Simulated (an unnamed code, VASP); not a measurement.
K8Mg8F23 at 2 levels of theory: results, times and hardware

The system is a supercell of composition K8Mg8F23 with a charge of +1 per cell. A run at the HSE06 level (39 atoms, 1×1×1 shifted k mesh) finished in 12 min in VASP, with 1 MPI rank on an Intel Xeon.

Cell: 39 atoms, edges of 7.983 Å, angles of 90°, 13.04 Å³ per atom. Single points with forces and stress, computed with VASP 6.6.1. Settings: plane waves to 520 eV with PAW (F, K_sv, Mg); a 1×1×1 shifted k mesh; no spin polarisation; symmetry off. Hardware for each run: 1 MPI rank on an Intel Xeon.

Method  Largest force (eV/Å)  Wall time  Notes
PBEsol  0.031                 2.6 min    also fields on a grid
HSE06   0.091                 12 min     PRECFOCK = Fast

No cost ratio is given, since the runs differ in settings. The time of HSE06 includes a first step with PBE, which took 2.3 min.

The cell is the same as above. Single point with forces, populations and analysis of states, run with the unnamed code. Settings: plane waves to 420 eV with PAW; a 1×1×1 shifted k mesh; no spin polarisation; symmetry off. HSE06 result: gap 8.78 eV, largest force 0.089 eV/Å.

Each step of the HSE06 (VASP) run was launched with:
    mpirun -np 1 vasp_std > vasp.out

Each time is the wall time of a single run on a shared host, where other jobs can slow it. The unnamed code was a development build of December 2026. Gaps lie between the cell's highest filled and lowest empty level on the k mesh. The 1×1×1 mesh is coarse, and a denser one would cost more. Results belong to these settings; their convergence is not shown here.
